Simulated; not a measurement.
The cost of calculations on CH2BLiZn

CH2BLiZn (SMILES B[C+]1[Li-][Zn]1) has 6 atoms, and is taken here as neutral and with spin multiplicity 1. A run at the r²SCAN-D4/def2-SVP level (78 basis functions) took 1.6 s, on 2 threads of an Arm Neoverse V1. Every run below took under ten seconds.

Neighbour distances include: Zn–C 2.08 Å, Li–Zn 2.62 Å, B–C 1.45 Å, Li–C 1.90 Å. Single points, computed with an electronic-structure code. Each one ran with 2 threads of an Arm Neoverse V1.

Method     Basis                    Energy (hartree)  Wall time  Notes
r²SCAN-D4  def2-SVP (78 functions)  −1850.58776       1.6 s      no search from other starts
HF         STO-3G (35 functions)    −1827.45177       0.77 s

No ratio is drawn from the two times, since the runs differ in settings.

The r²SCAN-D4/def2-SVP run was launched with:
    dft run input.yaml --threads 2 --pin off --max-ram 4350MiB --events-out events.jsonl --progress --plain --runs-dir runs

Times are wall-clock times, each measured once on a host shared with other jobs, which makes it rough. The times of the program are those of a development build of December 2026. Unless noted, its times include a search for a lower state from other starts. Results belong to these settings; their convergence is not shown here.
